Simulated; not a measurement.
# The cost of calculations on C6H8O2

C6H8O2 (SMILES CC1(C=O)CCC1=O) has 16 atoms, and is taken here as neutral and with spin multiplicity 1. A run at the r²SCAN-D4/def2-SVP level (152 basis functions) needed 1.8 s, on 4 threads of an Arm Neoverse V2.

Neighbour distances: C–O 1.19 to 1.20 Å, C–C 1.50 to 1.54 Å, C–H 1.09 to 1.11 Å. Single points, computed with an electronic-structure code. Hardware for each run: 4 threads of an Arm Neoverse V2.

| Method | Basis | Energy (hartree) | Wall time | Notes |
| --- | --- | --- | --- | --- |
| r²SCAN-D4 | def2-SVP (152 functions) | −383.36704 | 1.8 s | no search from other starts |
| HF | STO-3G (48 functions) | −376.72694 | 0.18 s |  |

No ratio is drawn from the two times, since the runs differ in settings.

The r²SCAN-D4/def2-SVP run was launched with `dft run input.yaml --threads 4 --pin off --max-ram 7830MiB --events-out events.jsonl --progress --plain --runs-dir runs`.

Times are wall-clock times, each measured once on a host shared with other jobs, which makes it rough. The program was a development build of December 2026, and later builds may differ in speed. Unless noted, its times include a search for a lower state from other starts. Results belong to these settings; their convergence is not shown here.
